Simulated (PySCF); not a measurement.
# C5H18Si4 at 2 levels of theory: results, times and hardware

C5H18Si4 (SMILES C[Si]([SiH3])([SiH3])[SiH2]C1CCC1) has 27 atoms, and is taken here as neutral and with spin multiplicity 1. An NMR calculation at the PBE0/pcSseg-1 level (271 basis functions) took 2.6 min in PySCF, on 1 thread of an Arm Neoverse N1. Every run below took under five minutes.

Neighbour distances include: Si–Si 2.35 Å, Si–C 1.89 to 1.90 Å, C–C 1.54 to 1.55 Å, Si–H 1.50 Å. NMR calculations, run with PySCF 2.14.0 (with in-house routines). Settings: pcSseg-1 (271 functions); density fitting. Each one ran with 1 thread of an Arm Neoverse N1.

| Method | Mean C shielding (ppm) | Mean H shielding (ppm) | HOMO–LUMO gap (eV) | Wall time | Notes |
| --- | --- | --- | --- | --- | --- |
| CAM-B3LYP | 166.5 | 28.90 | 9.48 | 3.4 min |  |
| PBE0 | 167.7 | 28.74 | 7.18 | 2.6 min | also field gradients |

No cost ratio is given, since the runs differ in settings.

Times are wall-clock times, each measured once on a shared host, where other jobs can slow it. The results hold for the settings shown, and need not be converged.
